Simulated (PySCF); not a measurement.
# Timings for C6H8O2: revPBE and PBE0

C6H8O2 (SMILES C=COCC(=O)C=C) has 16 atoms, and is taken here as neutral and with spin multiplicity 1. An NMR calculation at the PBE0/pcSseg-1 level (176 basis functions) needed 23 s in PySCF, on 1 thread of an Arm Neoverse V1. Every run below took under a minute.

Neighbour distances: C–O 1.21 to 1.41 Å, C–C 1.32 to 1.53 Å, C–H 1.07 to 1.10 Å. NMR calculations, computed with PySCF 2.14.0 (with in-house routines). Settings: density fitting. Hardware for each run: 1 thread of an Arm Neoverse V1.

| Method | Basis | Mean C shielding (ppm) | Mean H shielding (ppm) | HOMO–LUMO gap (eV) | Wall time | Notes |
| --- | --- | --- | --- | --- | --- | --- |
| revPBE | cc-pVDZ (152 functions) | 70.7 | 26.46 | 2.72 | 30 s |  |
| PBE0 | pcSseg-1 (176 functions) | 52.0 | 26.18 | 5.06 | 23 s | also field gradients |

No cost ratio is given, since the runs differ in settings.

Times are wall-clock times, each measured once on a shared host, where other jobs can slow it. Results belong to these settings; their convergence is not shown here.
